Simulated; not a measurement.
# The cost of calculations on C5H9N

C5H9N (SMILES CCCCC#N) has 15 atoms, and is taken here as neutral and with spin multiplicity 3, which need not be its ground state. A run at the RPA@PBE/def2-SVP level (129 basis functions) took 71 s, on 1 thread of an Arm Neoverse V1.

Neighbour distances: C–N 1.15 Å, C–C 1.45 to 1.53 Å, C–H 1.09 to 1.10 Å. Single points, computed with an electronic-structure code. Settings: unrestricted. Each run used 1 thread of an Arm Neoverse V1.
- HF (3-21G, 72 functions): 17 s; energy −247.42711 hartree
- B3LYP (6-31G*, 108 functions): 66 s; energy −250.44743 hartree
- RPA@PBE (def2-SVP, 129 functions; 6 frozen orbitals; density fitting): 71 s; energy −249.91718 hartree, correlation energy −1.34740 hartree

No ratio to HF/3-21G is drawn for B3LYP/6-31G* or RPA@PBE/def2-SVP, since the runs differ in settings.

The RPA@PBE/def2-SVP run was launched with `dft run in.yaml --threads 1 --pin off --max-ram 3480MiB --events-out events.jsonl --progress --plain --runs-dir runs`.

Times are wall-clock times, each measured once on a shared host, where other jobs can slow it. The program was a development build of December 2026, and later builds may differ in speed. Unless noted, its times include a search for a lower state from other starts. Results belong to these settings; their convergence is not shown here.
